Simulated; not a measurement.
# The cost of calculations on Ti2Si4

Ti2Si4 has 6 atoms, and is taken here with a charge of +1 and with spin multiplicity 2. A run at the PBE0-D4/def2-TZVP level (238 basis functions) finished in 1.7 min, on 4 threads of an Intel Xeon Platinum 8259CL (Cascade Lake).

Neighbour distances: Ti–Ti 3.40 Å, Ti–Si 2.44 Å, Si–Si 2.48 Å. Single points, computed with an electronic-structure code. Settings: def2-TZVP (238 functions); unrestricted; no search from other starts. Hardware for each run: 4 threads of an Intel Xeon Platinum 8259CL (Cascade Lake).

| Method | Energy (hartree) | Wall time | Notes |
| --- | --- | --- | --- |
| PBE-D4 | −2855.67283 | 35 s | started from an earlier run |
| r²SCAN-D4 | −2856.49107 | 54 s | started from an earlier run |
| PBE0-D4 | −2855.75509 | 1.7 min |  |

No ratio to PBE-D4 is drawn for r²SCAN-D4 or PBE0-D4, because of different settings or a start from an earlier run. ⟨S²⟩ of the unrestricted determinant reaches 1.53, against 0.75 for a pure spin state.

The PBE0-D4 run was launched with `dft run in.yaml --threads 4 --pin off --events-out ev --progress --plain --max-ram 4787MiB`.

Each time is the wall time of a single run on a shared host, where other jobs can slow it. The program was a development build of December 2026, and later builds may differ in speed. The results hold for the settings shown, and need not be converged.
